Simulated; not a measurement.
# Ge2Si7H12S: results and run times by method

Ge2Si7H12S has 22 atoms, and is taken here as neutral and with spin multiplicity 1. A run at the CCSD(T)/def2-TZVPP level took 5.1 min, on one NVIDIA H100 GPU and 4 threads of an AMD EPYC 7R13 (Zen 3).

Neighbour distances include: Ge–Ge 2.47 Å, Ge–S 2.25 Å, Ge–Si 2.37 Å, Si–Si 2.35 to 2.37 Å. Single points, computed with an electronic-structure code. Settings: def2-TZVPP. Each run used one NVIDIA H100 GPU and 4 threads of an AMD EPYC 7R13 (Zen 3).

| Method | Energy (hartree) | Dipole (D) | Wall time | Notes |
| --- | --- | --- | --- | --- |
| LDA | −6570.23820 | 1.54 | 6.2 s | also forces |
| PBE-D4 | −6584.26142 | 1.37 | 6.9 s | also forces |
| B97M-V | −6584.67758 | 1.13 | 9.4 s | also forces |
| r²SCAN-D4 | −6585.85471 | 1.54 | 7.2 s | also forces |
| B3LYP-D4 | −6586.36387 | 1.53 | 9.1 s | also forces |
| PBE0-D4 | −6584.59945 | 1.53 | 9.5 s | also forces |
| ωB97M-V | −6585.63514 | 1.58 | 10 s | also forces |
| B2PLYP | −6584.32757 | – | 7.9 s |  |
| MP2 | −6579.46708 | – | 4.8 s |  |
| CCSD(T) | −6579.65835 | – | 5.1 min |  |

No ratio to PBE-D4 is drawn for the higher levels, because of different settings or a GPU on a shared host.

Times are wall-clock times, each measured once on a host shared with other jobs, which makes it rough. Other jobs may have used the GPU too. The program was a development build of December 2026, and later builds may differ in speed. Unless noted, its times include a search for a lower state from other starts. Results belong to these settings; their convergence is not shown here.
